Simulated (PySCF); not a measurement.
# The cost of calculations on Si2S2F4

Si2S2F4 has 8 atoms, and is taken here as neutral and with spin multiplicity 1. An NMR calculation at the B3LYP/pcSseg-1 level (164 basis functions) finished in 17 s in PySCF, on 1 thread of an Arm Neoverse V1. Every run below took under a minute.

Neighbour distances: Si–S 2.12 Å, Si–Si 2.70 Å, Si–F 1.60 Å. NMR calculations, run with PySCF 2.14.0 (with in-house routines). Settings: pcSseg-1 (164 functions); density fitting. Each one ran with 1 thread of an Arm Neoverse V1.

| Method | HOMO–LUMO gap (eV) | Wall time | Notes |
| --- | --- | --- | --- |
| B3LYP | 7.17 | 17 s |  |
| PBE0 | 7.67 | 33 s | also field gradients and fields on a grid |

No ratio is drawn from the two times, since the runs differ in settings.

Times are wall-clock times, each measured once on a host shared with other jobs, which makes it rough. The results hold for the settings shown, and need not be converged.
